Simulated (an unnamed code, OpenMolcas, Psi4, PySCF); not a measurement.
# SrO: results and run times by method

SrO has 2 atoms, and is taken here with a charge of +1 and with spin multiplicity 2. A run at the CCSD(T)/def2-TZVPP level (71 basis functions) finished in 8.7 s in the unnamed code, on 1 thread of an Arm Neoverse V2.

Neighbour distances: Sr–O 1.91 Å. Single points, run with the unnamed code. Settings: unrestricted.

| Method | Basis | Energy (hartree) | Correlation energy (hartree) | Wall time | Hardware | Notes |
| --- | --- | --- | --- | --- | --- | --- |
| PBE | def2-TZVPP (71 functions) | −105.61786 | – | 8.4 s | 1 thread, Arm Neoverse V2 | core potential |
| revPBE | def2-TZVPP (71 functions) | −105.70329 | – | 7.8 s | 1 thread, Arm Neoverse V2 | core potential |
| r²SCAN | def2-TZVPP (71 functions) | −105.67946 | – | 12 s | 1 thread, Arm Neoverse V2 | core potential |
| HF | def2-TZVPP (71 functions) | −105.03337 | – | 1.5 s | 1 thread, Arm Neoverse V2 | core potential |
| B3LYP | def2-TZVPP (71 functions) | −105.70723 | – | 9.6 s | 1 thread, Arm Neoverse V2 | core potential |
| HSE06 | def2-TZVPP (71 functions) | −105.60685 | – | 9.6 s | 1 thread, Arm Neoverse V2 | core potential |
| ωB97M-V | def2-TZVPP (71 functions) | −105.61327 | – | 70 s | 1 thread, Arm Neoverse V2 | core potential |
| B2PLYP | def2-TZVPP (71 functions) | −105.58654 | – | 15 s | 1 thread, Arm Neoverse V2 | 1 frozen orbital; core potential |
| MP2 | def2-TZVPP (71 functions) | −105.41833 | −0.38496 | 1.7 s | 1 thread, Arm Neoverse V2 | 1 frozen orbital; core potential |
| RPA@PBE | def2-TZVPP (71 functions) | −105.63241 | −0.62309 | 15 s | 1 thread, Arm Neoverse V2 | 1 frozen orbital; core potential |
| CCSD(T) | def2-TZVPP (71 functions) | −105.45142 | −0.41805 | 8.7 s | 1 thread, Arm Neoverse V2 | 1 frozen orbital; core potential |
| CCSDT | STO-3G (27 functions) | −3172.78296 | −0.02587 | 3.3 s | 1 thread, Arm Neoverse V1 | 15 frozen orbitals |
| CCSDT(Q) | STO-3G (27 functions) | −3172.78298 | −0.02589 | 5.7 s | 1 thread, Arm Neoverse V1 | 15 frozen orbitals |
| full CI | STO-3G (27 functions) | −3172.78282 | – | 3.6 s | 1 thread, Arm Neoverse V1 | 15 frozen orbitals |

No ratio to PBE/def2-TZVPP is drawn for the higher levels, because of different hardware or settings or searches for a lower state. ⟨S²⟩ of the unrestricted determinant reaches 1.61, against 0.75 for a pure spin state. MP2/def2-TZVPP gives 92 % of the correlation energy of CCSD(T)/def2-TZVPP. The T1 diagnostic reaches 0.066, so coupled cluster is less dependable here than usual.

The geometry is the same as above. Single points, run with Psi4 1.11. Settings: def2-TZVPP (71 functions); unrestricted; core potential.

| Method | Energy (hartree) | Correlation energy (hartree) | Hardware | Notes |
| --- | --- | --- | --- | --- |
| PBE | −105.61786 | – | 1 thread, Intel Xeon at 2.7 GHz | also forces |
| r²SCAN | −105.67945 | – | 1 thread, Intel Xeon at 2.7 GHz |  |
| HF | −105.03337 | – | 1 thread, Intel Xeon at 2.7 GHz | also forces |
| B3LYP | −105.70723 | – | 1 thread, Intel Xeon at 2.5 GHz (Skylake/Cascade Lake) |  |
| B2PLYP | −105.58655 | – | 1 thread, Intel Xeon at 2.5 GHz (Skylake/Cascade Lake) | 1 frozen orbital; density fitting for correlation |
| MP2 | −105.41833 | −0.38496 | 1 thread, Intel Xeon at 2.7 GHz | 1 frozen orbital |
| MP3 | −105.43656 | −0.40318 | 1 thread, Intel Xeon at 2.5 GHz (Skylake/Cascade Lake) | 1 frozen orbital |
| CCSD(T) | −105.45142 | −0.41805 | 1 thread, Intel Xeon at 2.7 GHz | 1 frozen orbital |

MP2 gives 92 % of the correlation energy of CCSD(T).

The geometry is the same as above. Single points, computed with PySCF 2.14.0. Settings: unrestricted; core potential. Hardware for each run: 1 thread of an Arm Neoverse V1.

| Method | Basis | Energy (hartree) | Correlation energy (hartree) | Notes |
| --- | --- | --- | --- | --- |
| PBE | def2-TZVPP (71 functions) | −105.61786 | – |  |
| r²SCAN | def2-TZVPP (71 functions) | −105.67946 | – |  |
| PBE0 | def2-TZVPP (71 functions) | −105.61147 | – |  |
| B2PLYP | def2-TZVPP (71 functions) | −105.58654 | – | 1 frozen orbital |
| MP2 | def2-TZVP (64 functions) | −105.37239 | −0.34226 | 1 frozen orbital |
| CCSD(T) | def2-TZVPP (71 functions) | −105.45142 | −0.41805 | 1 frozen orbital |

The geometry is the same as above. Single points, run with OpenMolcas 26.06. Settings: def2-TZVPP (71 functions); core potential. Each one ran with 1 thread of an Arm Neoverse V2.

| Method | Energy (hartree) | Notes |
| --- | --- | --- |
| PBE | −105.61786 | unrestricted |
| r²SCAN | −105.67947 | unrestricted |
| HF | −105.03337 | unrestricted |
| B3LYP | −105.70723 | unrestricted |
| CCSD(T) | −105.45138 | 1 frozen orbital; restricted open-shell |

The CCSD(T)/def2-TZVPP (unnamed code) run was launched with `dft run molecule.yaml --threads 1 --pin off --max-ram 3480MiB --events-out events.jsonl --progress --plain --runs-dir runs`.

Times are wall-clock times, each measured once on a shared host, where other jobs can slow it. The times of the unnamed code are those of a development build of December 2026. Unless noted, its times include a search for a lower state from other starts. Results belong to these settings; their convergence is not shown here.
